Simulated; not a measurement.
C6H2I2OS at 3 levels of theory: results, times and hardware

C6H2I2OS (SMILES O=C1C=C(I)C(=S)C=C1I) has 12 atoms, and is taken here as neutral and with spin multiplicity 1. A run at the PBE0-D4/def2-TZVP level (366 basis functions) took 8.4 s, on 8 threads of an Intel Xeon Platinum 8375C (Ice Lake). Every run below took under ten seconds.

Neighbour distances include: C–I 2.09 to 2.10 Å, C–S 1.65 Å, C–O 1.21 Å, C–C 1.34 to 1.47 Å. Single points, computed with an electronic-structure code. Hardware for each run: 8 threads of an Intel Xeon Platinum 8375C (Ice Lake).

Method     Basis                     Energy (hartree)  HOMO–LUMO gap (eV)  Wall time  Notes
r²SCAN-D4  def2-SVP (178 functions)  −1298.30212       0.84                2.0 s      no search from other starts; core potential
HF         STO-3G (100 functions)    −14393.89923      –                   2.1 s

No cost ratio is given, since the runs differ in settings.

Another geometry was used too. Neighbour distances include: C–I 2.09 to 2.11 Å, C–S 1.65 Å, C–O 1.22 Å, C–C 1.36 to 1.49 Å. Single point, run with an electronic-structure code. Settings: def2-TZVP (366 functions); core potential. PBE0-D4 took 8.4 s on 8 threads of an Intel Xeon Platinum 8375C (Ice Lake). Result: energy −1298.30388 hartree.

The PBE0-D4/def2-TZVP run was launched with:
    dft run input.yaml --threads 8 --pin off --max-ram 13920MiB --events-out events.jsonl --progress --plain --runs-dir runs

Times are wall-clock times, each measured once on a host shared with other jobs, which makes it rough. The program was a development build of December 2026, and later builds may differ in speed. Unless noted, its times include a search for a lower state from other starts. Results belong to these settings; their convergence is not shown here.
